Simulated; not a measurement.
# How long does r²SCAN take for CHBFSi?

CHBFSi (SMILES F[B]C=[Si]) has 5 atoms, and is taken here as neutral and with spin multiplicity 2. A run at the r²SCAN-D4/def2-SVP level (65 basis functions) finished in 1.6 s, on 1 thread of an Intel Xeon 6975P-C (Granite Rapids).

Neighbour distances: Si–C 1.89 Å, B–F 1.31 Å, B–C 1.39 Å, C–H 1.08 Å. Single points, run with an electronic-structure code. Settings: unrestricted. Each one ran with 1 thread of an Intel Xeon 6975P-C (Granite Rapids).

| Method | Basis | Energy (hartree) | Wall time | Notes |
| --- | --- | --- | --- | --- |
| r²SCAN-D4 | def2-SVP (65 functions) | −452.50523 | 1.6 s | no search from other starts |
| HF | STO-3G (25 functions) | −445.89502 | 0.28 s |  |

No cost ratio is given, since the runs differ in settings.

The r²SCAN-D4/def2-SVP run was launched with `dft run input.yaml --threads 1 --pin off --max-ram 2610MiB --events-out events.jsonl --progress --plain --runs-dir runs`.

Each time is the wall time of a single run on a shared host, where other jobs can slow it. The program was a development build of December 2026, and later builds may differ in speed. Unless noted, its times include a search for a lower state from other starts. Results belong to these settings; their convergence is not shown here.
